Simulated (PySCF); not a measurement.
# What CAM-B3LYP and PBE0 cost for C5H8O2

C5H8O2 (SMILES CC1OCCC1=O) has 15 atoms, and is taken here as neutral and with spin multiplicity 1. An NMR calculation at the PBE0/6-311G** level (174 basis functions) needed 18 s in PySCF, on 1 thread of an Arm Neoverse V2.

Neighbour distances: C–O 1.20 to 1.41 Å, C–C 1.51 to 1.53 Å, C–H 1.09 to 1.11 Å. NMR calculations, computed with PySCF 2.14.0 (with in-house routines). Settings: density fitting. Each run used 1 thread of an Arm Neoverse V2.

| Method | Basis | Mean C shielding (ppm) | Mean H shielding (ppm) | HOMO–LUMO gap (eV) | Wall time |
| --- | --- | --- | --- | --- | --- |
| CAM-B3LYP | pcSseg-1 (159 functions) | 97.3 | 29.15 | 9.05 | 22 s |
| PBE0 | 6-311G** (174 functions) | 105.0 | 29.42 | 6.38 | 18 s |

No ratio is drawn from the two times, since the runs differ in settings.

Times are wall-clock times, each measured once on a host shared with other jobs, which makes it rough. The results hold for the settings shown, and need not be converged.
